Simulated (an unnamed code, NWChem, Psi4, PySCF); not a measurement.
# How long does CCSD(T) take for C4H6?

C4H6 has 10 atoms, and is taken here as neutral and with spin multiplicity 1. A run at the CCSD(T)/cc-pVQZ level (400 basis functions) finished in 11 s in the unnamed code, on one NVIDIA H100 GPU and 2 threads of an AMD EPYC 7R13 (Zen 3).

Neighbour distances: C–C 1.35 to 1.56 Å, C–H 1.09 Å. Single points, computed with the unnamed code.

| Method | Basis | Energy (hartree) | Correlation energy (hartree) | HOMO–LUMO gap (eV) | Wall time | Hardware | Notes |
| --- | --- | --- | --- | --- | --- | --- | --- |
| PBE | cc-pVQZ (400 functions) | −155.82231 | – | 5.38 | 19 s | 1 × NVIDIA H100 + 2 threads, AMD EPYC 7R13 (Zen 3) |  |
| r²SCAN | cc-pVDZ (86 functions) | −155.88021 | – | – | 2.9 s | 1 thread, AMD EPYC 7R13 (Zen 3) |  |
| HF | cc-pVQZ (400 functions) | −154.96234 | – | – | 53 s | 1 thread, AMD EPYC 7R13 (Zen 3) | unrestricted |
| B3LYP | cc-pVQZ (400 functions) | −156.04298 | – | – | 24 s | 1 × NVIDIA H100 + 2 threads, AMD EPYC 7R13 (Zen 3) |  |
| BHLYP | cc-pVQZ (400 functions) | −155.93329 | – | – | 24 s | 1 × NVIDIA H100 + 2 threads, AMD EPYC 7R13 (Zen 3) |  |
| ωB97M-V | cc-pVQZ (400 functions) | −155.95579 | – | 11.75 | 28 s | 1 × NVIDIA H100 + 2 threads, AMD EPYC 7R13 (Zen 3) |  |
| B2PLYP | cc-pVQZ (400 functions) | −155.89927 | – | – | 39 s | 1 × NVIDIA H100 + 2 threads, AMD EPYC 7R13 (Zen 3) | 4 frozen orbitals |
| RPA@PBE | cc-pVQZ (400 functions) | −156.09213 | −1.16784 | – | 25 s | 1 × NVIDIA H100 + 2 threads, AMD EPYC 7R13 (Zen 3) | 4 frozen orbitals |
| MRCISD+Q(8,8) | cc-pVDZ (86 functions) | −155.50751 | – | – | 19 s | 1 × NVIDIA H100 + 2 threads, AMD EPYC 7R13 (Zen 3) | frozen core |
| CCSD(T) | cc-pVQZ (400 functions) | −155.72260 | −0.76026 | – | 11 s | 1 × NVIDIA H100 + 2 threads, AMD EPYC 7R13 (Zen 3) | 4 frozen orbitals |
| CCSDT(Q) | STO-3G (26 functions) | −153.33051 | −0.29215 | – | 2.8 s | 1 thread, AMD EPYC 7R13 (Zen 3) | 4 frozen orbitals |
| CCSDTQ | STO-3G (26 functions) | −153.33059 | −0.29223 | – | 29 s | 1 × NVIDIA H100 + 2 threads, AMD EPYC 7R13 (Zen 3) | 4 frozen orbitals |

No ratio to PBE/cc-pVQZ is drawn for the higher levels, because of different hardware or settings or a GPU on a shared host. A busy host probably lengthened several of these runs.

Another geometry was used too. Neighbour distances: C–C 1.33 to 1.56 Å, C–H 1.08 to 1.09 Å. Single points, computed with PySCF 2.14.0.

| Method | Basis | Energy (hartree) | Correlation energy (hartree) | HOMO–LUMO gap (eV) | Dipole (D) | Notes |
| --- | --- | --- | --- | --- | --- | --- |
| PBE | def2-SVP (86 functions) | −155.64394 | – | 5.58 | 0.21 |  |
| r²SCAN | def2-SVP (86 functions) | −155.75527 | – | 5.99 | 0.22 |  |
| B3LYP | def2-SVP (86 functions) | −155.86098 | – | 7.33 | 0.15 |  |
| B2PLYP | def2-SVP (86 functions) | −155.67278 | – | – | – | 4 frozen orbitals |
| G₀W₀@BLYP | cc-pVDZ (86 functions) | – | – | 12.06 | – |  |
| CCSD(T) | def2-SVP (86 functions) | −155.39309 | −0.60559 | – | – | 4 frozen orbitals |

The GW gap is that between quasiparticle levels.

The geometry is the same as just above. Single points, computed with Psi4 1.11. Settings: def2-SVP (86 functions).

| Method | Energy (hartree) | Correlation energy (hartree) | HOMO–LUMO gap (eV) | Dipole (D) | Notes |
| --- | --- | --- | --- | --- | --- |
| PBE | −155.64394 | – | 5.58 | 0.21 | also forces |
| r²SCAN | −155.75528 | – | 5.99 | 0.22 | also forces |
| HF | −154.78749 | – | 14.34 | 0.08 |  |
| B3LYP | −155.86098 | – | 7.33 | 0.15 |  |
| B2PLYP | −155.67269 | – | – | – | 4 frozen orbitals; density fitting for correlation |
| MP2 | −155.32945 | −0.54195 | – | – | 4 frozen orbitals |
| MP3 | −155.36620 | −0.57870 | – | – | 4 frozen orbitals |
| CCSD | −155.37213 | −0.58464 | – | – | 4 frozen orbitals |

MP2 gives 93 % of the correlation energy of CCSD.

The geometry is the same as just above. Single points, run with NWChem 7.3.0. Settings: def2-SVP (86 functions).

| Method | Energy (hartree) | Correlation energy (hartree) | HOMO–LUMO gap (eV) | Dipole (D) | Notes |
| --- | --- | --- | --- | --- | --- |
| PBE | −155.64394 | – | 5.58 | 0.21 | also forces |
| r²SCAN | −155.75528 | – | 5.99 | 0.22 | also forces |
| HF | −154.78749 | – | 14.34 | 0.08 | also forces |
| B3LYP | −155.86098 | – | 7.33 | 0.15 | also forces |
| B2PLYP | −155.67278 | – | – | – | 4 frozen orbitals |
| MP2 | −155.32945 | −0.54196 | – | – | 4 frozen orbitals; also forces |
| MP3 | −155.36620 | −0.57870 | – | – | 4 frozen orbitals |
| CCSD(T) | −155.39309 | −0.60559 | – | – | 4 frozen orbitals |

MP2 gives 89 % of the correlation energy of CCSD(T).

The CCSD(T)/cc-pVQZ run was launched with `dft run in.yaml --threads 2 --pin off --events-out ev --progress --plain --max-ram 24576MiB --backend cuda --devices 0, --max-vram 18GiB`.

Times are wall-clock times, each measured once on a host shared with other jobs, which makes it rough. Other jobs may have used the GPU too. The unnamed code was a development build of December 2026, and later builds may differ in speed. Unless noted, its times include a search for a lower state from other starts. Results belong to these settings; their convergence is not shown here.
